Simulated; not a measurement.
# How long does CCSD(T) take for CH7BInN?

CH7BInN has 11 atoms, and is taken here as neutral and with spin multiplicity 1. A run at the CCSD(T)/def2-SVP level (103 basis functions) needed 8.7 s, on 2 threads of an Arm Neoverse V2. Every run below took under ten seconds.

Neighbour distances include: In–N 2.52 Å, In–B 2.67 Å, C–N 1.50 Å, B–C 1.62 Å. Single points, run with an electronic-structure code. Settings: core potential. Hardware for each run: 2 threads of an Arm Neoverse V2.
- MP2 (def2-TZVPP, 241 functions; 7 frozen orbitals): 5.1 s; energy −311.14464 hartree, correlation energy −0.80854 hartree
- CCSD(T) (def2-SVP, 103 functions; 7 frozen orbitals): 8.7 s; energy −310.77495 hartree, correlation energy −0.57782 hartree

No ratio is drawn from the two times, since the runs differ in settings.

Another geometry was used too. Neighbour distances include: In–N 2.50 Å, In–B 2.79 Å, C–N 1.49 Å, B–C 1.64 Å. Single point, computed with an electronic-structure code. Settings: def2-SVP (103 functions); no search from other starts; core potential. r²SCAN-D4 took 1.8 s on 2 threads of an Arm Neoverse V2. Result: energy −311.96496 hartree.

The CCSD(T)/def2-SVP run was launched with `dft run input.yaml --threads 2 --pin off --max-ram 4350MiB --events-out events.jsonl --progress --plain --runs-dir runs`.

Each time is the wall time of a single run on a host shared with other jobs, which makes it rough. The program was a development build of December 2026, and later builds may differ in speed. Unless noted, its times include a search for a lower state from other starts. Results belong to these settings; their convergence is not shown here.
